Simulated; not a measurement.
# The cost of calculations on MoHCl2

The system is a crystal of composition MoHCl2. A run at the r²SCAN level (4 atoms, 10×12×12 k mesh) took 3.3 min, on 1 thread of an Intel Xeon 6975P-C (Granite Rapids). Every run below took under five minutes.

Cell: 4 atoms, space group Amm2, edges of 3.321, 7.322 and 7.322 Å, angles of 25.5°, 90° and 90°, 19.19 Å³ per atom. Single points with forces, stress and populations, run with an electronic-structure code. Settings: a 10×12×12 k mesh; spin-polarised. Each one ran with 1 thread of an Intel Xeon 6975P-C (Granite Rapids).

| Method | Basis | Gap (eV) | Pressure (GPa) | Largest force (eV/Å) | Net moment (μB) | Wall time | Notes |
| --- | --- | --- | --- | --- | --- | --- | --- |
| PBE | PAW, 420 eV | none | 0.0 | 0.002 | 1.84 | 3.0 min | also bands on a path, DOS, Bader charges and fields on a grid |
| r²SCAN | PAW, 500 eV | none | 0.9 | 0.214 | 2.25 | 3.3 min |  |

No cost ratio is given, since the runs differ in settings.

The r²SCAN run was launched with `dft run input.yaml --threads 1 --pin off --max-ram 2560MiB --backend cpu --events-out ev --progress --plain --runs-dir out`.

Each time is the wall time of a single run on a shared host, where other jobs can slow it. The program was a development build of December 2026, and later builds may differ in speed. With spin, its times can include a search for a lower state. Some runs may not have reached the lowest state. Results belong to these settings; their convergence is not shown here.
